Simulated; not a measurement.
# How long does CCSD(T) take for C4H5FN2Si?

C4H5FN2Si (SMILES Fc1cnc([SiH3])nc1) has 13 atoms, and is taken here as neutral and with spin multiplicity 1. A run at the CCSD(T)/def2-SVP level (141 basis functions) finished in 32 s, on 4 threads of an Arm Neoverse V1.

Neighbour distances include: Si–C 1.91 Å, C–F 1.34 Å, C–N 1.34 to 1.35 Å, C–C 1.40 Å. Single points, computed with an electronic-structure code. Hardware for each run: 4 threads of an Arm Neoverse V1.
- MP2 (def2-TZVPP, 329 functions; 12 frozen orbitals): 11 s; energy −653.15237 hartree, correlation energy −1.37936 hartree
- CCSD(T) (def2-SVP, 141 functions; 12 frozen orbitals): 32 s; energy −652.44810 hartree, correlation energy −1.19867 hartree

No ratio is drawn from the two times, since the runs differ in settings.

Another geometry was used too. Neighbour distances include: Si–C 1.90 Å, C–F 1.34 Å, C–N 1.32 to 1.33 Å, C–C 1.39 Å. Single point, computed with an electronic-structure code. Settings: def2-SVP (141 functions); no search from other starts. r²SCAN-D4 took 1.9 s on 4 threads of an Arm Neoverse V1. Result: energy −653.66240 hartree.

The CCSD(T)/def2-SVP run was launched with `dft run input.yaml --threads 4 --pin off --max-ram 7830MiB --events-out events.jsonl --progress --plain --runs-dir runs`.

Each time is the wall time of a single run on a shared host, where other jobs can slow it. The times of the program are those of a development build of December 2026. Unless noted, its times include a search for a lower state from other starts. The results hold for the settings shown, and need not be converged.
